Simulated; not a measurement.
# What r²SCAN and CCSD(T) cost for C4H7BrSi

C4H7BrSi (SMILES C=C(Br)C=C[SiH3]) has 13 atoms, and is taken here as neutral and with spin multiplicity 1. A run at the CCSD(T)/def2-SVP level (141 basis functions) finished in 41 s, on 2 threads of an Intel Xeon Platinum 8259CL (Cascade Lake). Every run below took under a minute.

Neighbour distances include: C–Br 1.90 Å, Si–C 1.87 Å, C–C 1.34 to 1.46 Å, Si–H 1.49 to 1.50 Å. Single points, computed with an electronic-structure code. Each one ran with 2 threads of an Intel Xeon Platinum 8259CL (Cascade Lake).

| Method | Basis | Energy (hartree) | Correlation energy (hartree) | Wall time | Notes |
| --- | --- | --- | --- | --- | --- |
| MP2 | def2-TZVPP (312 functions) | −3017.96584 | −1.04641 | 19 s | 18 frozen orbitals |
| CCSD(T) | def2-SVP (141 functions) | −3017.28025 | −0.95111 | 41 s | 18 frozen orbitals |

No cost ratio is given, since the runs differ in settings.

Another geometry was used too. Neighbour distances include: C–Br 1.93 Å, Si–C 1.88 Å, C–C 1.32 to 1.45 Å, Si–H 1.46 to 1.47 Å. Single point, computed with an electronic-structure code. Settings: def2-SVP (141 functions); no search from other starts. r²SCAN-D4 took 3.6 s on 2 threads of an Intel Xeon Platinum 8259CL (Cascade Lake). Result: energy −3019.58284 hartree, HOMO–LUMO gap 4.11 eV.

The CCSD(T)/def2-SVP run was launched with `dft run input.yaml --threads 2 --pin off --max-ram 5220MiB --events-out events.jsonl --progress --plain --runs-dir runs`.

Each time is the wall time of a single run on a host shared with other jobs, which makes it rough. The times of the program are those of a development build of December 2026. Unless noted, its times include a search for a lower state from other starts. Results belong to these settings; their convergence is not shown here.
